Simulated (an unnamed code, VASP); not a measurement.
# What r²SCAN cost for LuAs2N3

The system is a crystal of composition LuAs2N3. A relaxation of cell and atoms at the r²SCAN+rVV10 level (6 atoms, 6×6×8 k mesh) finished in 41 min in VASP, with 1 MPI rank on an AMD EPYC (Zen 5).

Starting cell: 6 atoms, space group P6/mmm, edges of 5.446, 5.446 and 2.909 Å, angles of 90°, 90° and 120°, 12.45 Å³ per atom. Relaxation of cell and atoms, computed with VASP 6.6.1. Settings: plane waves to 660 eV with PAW (As, Lu, N); a 6×6×8 k mesh; no spin polarisation. r²SCAN+rVV10 took 41 min with 1 MPI rank on an AMD EPYC (Zen 5). Result: relaxed volume 12.54 Å³/atom, no gap.

The time of r²SCAN+rVV10 includes a first relaxation with PBE, which took 6.6 min.

Starting cell: 6 atoms, space group P1, edges of 5.464, 5.482 and 2.883 Å, angles of 90.3°, 90.2° and 119.7°, 12.50 Å³ per atom. Relaxation of cell and atoms, run with the unnamed code. Settings: plane waves to 420 eV with PAW; a 6×6×6 k mesh; no spin polarisation; PBEsol. Result: relaxed volume 13.40 Å³/atom, gap 0.31 eV.

Each step of the r²SCAN+rVV10 run was launched with `mpirun -np 1 vasp_std > vasp.out`.

Times are wall-clock times, each measured once on a host shared with other jobs, which makes it rough. The unnamed code was a development build of December 2026. Gaps are read on the k mesh, which can miss the band edges. Results belong to these settings; their convergence is not shown here.
